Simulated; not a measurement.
# CHBCa at 3 levels of theory: results, times and hardware

CHBCa (SMILES [BH-]1=[C+][Ca]1) has 4 atoms, and is taken here as neutral and with spin multiplicity 1. A run at the CCSD(T)/def2-TZVPP level (112 basis functions) finished in 9.6 s, on 1 thread of an Arm Neoverse V2. Every run below took under ten seconds.

Neighbour distances: Ca–C 2.09 Å, Ca–B 2.69 Å, B–C 1.38 Å, B–H 1.20 Å. Single points, run with an electronic-structure code. Each one ran with 1 thread of an Arm Neoverse V2.
- PBE0 (def2-TZVPD, 119 functions; also forces): 3.3 s; energy −740.77500 hartree, HOMO–LUMO gap 2.64 eV, dipole 9.62 D
- CCSD(T) (def2-TZVPP, 112 functions; 7 frozen orbitals): 9.6 s; energy −740.28532 hartree, correlation energy −0.51989 hartree

No ratio is drawn from the two times, since the runs differ in settings.

Another geometry was used too. Neighbour distances: Ca–C 2.15 Å, Ca–B 2.49 Å, B–C 1.39 Å, B–H 1.18 Å. Single point, computed with an electronic-structure code. Settings: def2-SVP (57 functions); no search from other starts. r²SCAN-D4 took 1.4 s on 1 thread of an AMD EPYC 7R43 (Zen 3). Result: energy −740.80422 hartree.

The CCSD(T)/def2-TZVPP run was launched with `dft run input.yaml --threads 1 --pin off --max-ram 2610MiB --events-out events.jsonl --progress --plain --runs-dir runs`.

Each time is the wall time of a single run on a host shared with other jobs, which makes it rough. The program was a development build of December 2026, and later builds may differ in speed. Unless noted, its times include a search for a lower state from other starts. Results belong to these settings; their convergence is not shown here.
